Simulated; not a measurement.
# The cost of calculations on C2H3AlBF

C2H3AlBF (SMILES FBC#[C][AlH2]) has 8 atoms, and is taken here as neutral and with spin multiplicity 1. A run at the r²SCAN-D4/def2-SVP level (89 basis functions) took 4.8 s, on 1 thread of an Intel Xeon at 2.5 GHz (Skylake/Cascade Lake). Every run below took under ten seconds.

Neighbour distances include: Al–C 1.95 Å, B–F 1.32 Å, C–C 1.23 Å, B–C 1.52 Å. Single points, computed with an electronic-structure code. Hardware for each run: 1 thread of an Intel Xeon at 2.5 GHz (Skylake/Cascade Lake).

| Method | Basis | Energy (hartree) | Wall time | Notes |
| --- | --- | --- | --- | --- |
| r²SCAN-D4 | def2-SVP (89 functions) | −444.75801 | 4.8 s | no search from other starts |
| HF | STO-3G (32 functions) | −437.97798 | 0.73 s |  |

No cost ratio is given, since the runs differ in settings.

The r²SCAN-D4/def2-SVP run was launched with `dft run input.yaml --threads 1 --pin off --max-ram 2610MiB --events-out events.jsonl --progress --plain --runs-dir runs`.

Times are wall-clock times, each measured once on a host shared with other jobs, which makes it rough. The program was a development build of December 2026, and later builds may differ in speed. Unless noted, its times include a search for a lower state from other starts. The results hold for the settings shown, and need not be converged.
